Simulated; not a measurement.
# What PBE and CCSD(T) cost for Ge2H2

Ge2H2 has 4 atoms, and is taken here with a charge of −1 and with spin multiplicity 2. A run at the CCSD(T)/def2-TZVPD level (126 basis functions) took 43 s, on 4 threads of an Arm Neoverse V2, building on an earlier run. Every run below took under a minute.

Neighbour distances: Ge–Ge 2.36 Å, Ge–H 1.76 Å. Single points, computed with an electronic-structure code. Settings: def2-TZVPD (126 functions); unrestricted. Each run used 4 threads of an Arm Neoverse V2.
- PBE-D4 (no search from other starts; started from an earlier run): 1.8 s; energy −4154.55493 hartree
- r²SCAN-D4 (no search from other starts; started from an earlier run): 5.5 s; energy −4155.15990 hartree
- PBE0-D4: 7.5 s; energy −4154.65357 hartree
- CCSD(T) (18 frozen orbitals; no search from other starts; started from an earlier run): 43 s; energy −4152.35876 hartree, correlation energy −0.53189 hartree

No ratio to PBE-D4 is drawn for r²SCAN-D4, PBE0-D4 or CCSD(T), because of different settings or a start from an earlier run. The highest filled level lies above zero in at least one run, where the extra charge is then held only by the finite basis. The T1 diagnostic reaches 0.054, so coupled cluster is less dependable here than usual.

The CCSD(T) run was launched with `dft run in.yaml --threads 4 --pin off --events-out ev --progress --plain --max-ram 3916MiB`.

Each time is the wall time of a single run on a shared host, where other jobs can slow it. The program was a development build of December 2026, and later builds may differ in speed. Unless noted, its times include a search for a lower state from other starts. The results hold for the settings shown, and need not be converged.
